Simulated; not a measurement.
What PBE and r²SCAN cost for KCrF3

The system is a crystal of composition KCrF3. A run at the r²SCAN level (5 atoms, 5×5×4 k mesh) needed 7.5 s, on 4 threads of an Arm Neoverse V1. Every run below took under five minutes.

Cell: 5 atoms, space group P4/mmm, edges of 4.094, 4.094 and 4.601 Å, angles of 90°, 15.42 Å³ per atom. Single points with forces, stress and populations, run with an electronic-structure code. Settings: spin-polarised.

Method  Basis        k mesh    Gap (eV)  Pressure (GPa)  Net moment (μB)  Wall time  Hardware                    Notes
PBE     PAW, 420 eV  10×10×10  none      −1.6            4.00             3.9 min    2 threads, Arm Neoverse N1  also analysis of states
r²SCAN  PAW, 500 eV  5×5×4     none      −4.5            4.00             7.5 s      4 threads, Arm Neoverse V1  also fields on a grid

No ratio is drawn from the two times, since the runs differ in hardware and settings.

The r²SCAN run was launched with:
    dft run input.yaml --threads 4 --pin off --max-ram 6144MiB --backend cpu --events-out ev --progress --plain --runs-dir out

Times are wall-clock times, each measured once on a host shared with other jobs, which makes it rough. The times of the program are those of a development build of December 2026. With spin, its times can include a search for a lower state. The results hold for the settings shown, and need not be converged.
